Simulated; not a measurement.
# How long does r²SCAN take for Si2NH2F2?

Si2NH2F2 (SMILES N=[Si][SiH](F)F) has 7 atoms, and is taken here as neutral and with spin multiplicity 2. A run at the r²SCAN-D4/def2-SVP level (88 basis functions) finished in 1.4 s, on 2 threads of an Intel Xeon 6975P-C (Granite Rapids).

Neighbour distances include: Si–Si 2.28 Å, Si–F 1.61 Å, Si–N 1.61 Å, Si–H 1.45 Å. Single points, computed with an electronic-structure code. Settings: unrestricted. Each one ran with 2 threads of an Intel Xeon 6975P-C (Granite Rapids).

| Method | Basis | Energy (hartree) | Wall time | Notes |
| --- | --- | --- | --- | --- |
| r²SCAN-D4 | def2-SVP (88 functions) | −834.12328 | 1.4 s | no search from other starts |
| HF | STO-3G (35 functions) | −822.12522 | 0.50 s |  |

No ratio is drawn from the two times, since the runs differ in settings.

The r²SCAN-D4/def2-SVP run was launched with `dft run input.yaml --threads 2 --pin off --max-ram 4350MiB --events-out events.jsonl --progress --plain --runs-dir runs`.

Times are wall-clock times, each measured once on a host shared with other jobs, which makes it rough. The program was a development build of December 2026, and later builds may differ in speed. Unless noted, its times include a search for a lower state from other starts. The results hold for the settings shown, and need not be converged.
